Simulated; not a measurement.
The cost of calculations on C3H10AlClO

C3H10AlClO (SMILES C[OH+][Al-]([CH3])([CH3])[Cl]) has 16 atoms, and is taken here as neutral and with spin multiplicity 3, which need not be its ground state. A run at the PBE0/def2-SVPD level (214 basis functions) needed 31 s, on 2 threads of an Arm Neoverse V2.

Neighbour distances include: Al–Cl 2.19 Å, Al–O 2.00 Å, Al–C 1.95 to 1.96 Å, C–O 1.42 Å. Single point, run with an electronic-structure code. Settings: def2-SVPD (214 functions); unrestricted. PBE0 took 31 s on 2 threads of an Arm Neoverse V2. Result: energy −897.23184 hartree.

Another geometry was used too. Neighbour distances include: Al–Cl 2.07 Å, Al–O 1.98 Å, Al–C 2.01 Å, C–O 1.42 Å. Single point, computed with an electronic-structure code. Settings: def2-SVP (142 functions); unrestricted; no search from other starts. r²SCAN-D4 took 6.9 s on 2 threads of an Arm Neoverse V2. Result: energy −897.52684 hartree.

The PBE0/def2-SVPD run was launched with:
    dft run input.yaml --threads 2 --pin off --max-ram 6090MiB --events-out events.jsonl --progress --plain --runs-dir runs

Times are wall-clock times, each measured once on a host shared with other jobs, which makes it rough. The program was a development build of December 2026, and later builds may differ in speed. Unless noted, its times include a search for a lower state from other starts. Results belong to these settings; their convergence is not shown here.
